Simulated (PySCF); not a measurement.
# Timings for C2H6AuSe2: M06-2X and PBE0

C2H6AuSe2 has 11 atoms, and is taken here with a charge of +1 and with spin multiplicity 1. A run at the PBE0-D3(BJ)/def2-TZVP level (234 basis functions) needed 20 s in PySCF, on 1 thread of an Arm Neoverse V1. Every run below took under a minute.

Neighbour distances: Au–Se 2.40 Å, Se–Se 2.35 Å, C–Se 1.94 to 1.95 Å, C–H 1.10 Å. Single points, computed with PySCF 2.14.0 (with in-house routines). Settings: def2-TZVP (234 functions); density fitting; core potential. Each run used 1 thread of an Arm Neoverse V1.

| Method | Energy (hartree) | HOMO–LUMO gap (eV) | Wall time |
| --- | --- | --- | --- |
| M06-2X | −5018.36381 | 5.16 | 35 s |
| PBE0-D3(BJ) | −5017.81397 | 3.35 | 20 s |

No ratio is drawn from the two times, since the runs differ in settings.

Each time is the wall time of a single run on a host shared with other jobs, which makes it rough. Results belong to these settings; their convergence is not shown here.
